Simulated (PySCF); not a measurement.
# What BLYP and CCSD(T) cost for C2H5ClOSi

C2H5ClOSi (SMILES [SiH3]OC=CCl) has 10 atoms, and is taken here as neutral and with spin multiplicity 1. A run at the CCSD(T)/6-311G** level (136 basis functions) took 4.4 min in PySCF, on 1 thread of an Arm Neoverse V2. Every run below took under five minutes.

Neighbour distances include: C–Cl 1.72 Å, Si–O 1.64 Å, C–O 1.33 Å, C–C 1.33 Å. Single points, computed with PySCF 2.14.0. Hardware for each run: 1 thread of an Arm Neoverse V2.
- BLYP (6-311G**, 136 functions; also forces): 65 s; energy −904.12710 hartree, HOMO–LUMO gap 4.59 eV, dipole 1.88 D
- TPSS (def2-TZVP, 197 functions; also forces): 4.6 min; energy −904.28854 hartree, HOMO–LUMO gap 4.86 eV, dipole 1.65 D
- HF (def2-SVP, 103 functions; also forces): 7.5 s; energy −901.58045 hartree, HOMO–LUMO gap 13.18 eV, dipole 1.83 D
- B3LYP (6-31G*, 93 functions; Cartesian functions; also forces): 38 s; energy −904.12209 hartree, HOMO–LUMO gap 6.30 eV, dipole 1.91 D
- PBE0 (def2-SVP, 103 functions; also forces): 41 s; energy −903.32117 hartree, HOMO–LUMO gap 6.98 eV, dipole 1.69 D
- CCSD(T) (6-311G**, 136 functions; 13 frozen orbitals): 4.4 min; energy −902.77293 hartree, correlation energy −0.78534 hartree

With matching settings and hardware, PBE0/def2-SVP took about 5.4 times as long as HF/def2-SVP. No ratio to HF/def2-SVP is drawn for B3LYP/6-31G* or CCSD(T)/6-311G**, since the runs differ in settings.

The CCSD(T)/6-311G** run was launched with `OMP_NUM_THREADS=1 python calc.py`.

Each time is the wall time of a single run on a host shared with other jobs, which makes it rough. The results hold for the settings shown, and need not be converged.
